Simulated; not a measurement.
# The cost of calculations on CH4Si2

CH4Si2 (SMILES C#[Si][SiH3]) has 7 atoms, and is taken here as neutral and with spin multiplicity 1. A geometry optimisation at the PBE0-D4/def2-TZVP level (129 basis functions) finished in 60 s, on 2 threads of an Arm Neoverse V2. Every run below took under five minutes.

Neighbour distances: Si–Si 2.27 Å, Si–C 1.70 Å, Si–H 1.48 Å, C–H 1.08 Å. Single points, run with an electronic-structure code. Each one ran with 2 threads of an Arm Neoverse V1.
- r²SCAN-D4 (def2-SVP, 70 functions; no search from other starts): 1.1 s; energy −619.04626 hartree
- HF (STO-3G, 27 functions): 0.08 s; energy −610.69604 hartree

No cost ratio is given, since the runs differ in settings.

Neighbour distances at the start: Si–Si 2.27 Å, Si–C 1.70 Å, Si–H 1.47 to 1.48 Å, C–H 1.08 Å. Geometry optimisation, run with an electronic-structure code. Settings: def2-TZVP (129 functions). PBE0-D4 took 60 s on 2 threads of an Arm Neoverse V2. Result: energy −619.16106 hartree, dipole 0.42 D.

The PBE0-D4/def2-TZVP run was launched with `dft run in.yaml --threads 2 --pin off --events-out ev --progress --plain --max-ram 4352MiB`.

Times are wall-clock times, each measured once on a shared host, where other jobs can slow it. The times of the program are those of a development build of December 2026. Unless noted, its times include a search for a lower state from other starts. Results belong to these settings; their convergence is not shown here.
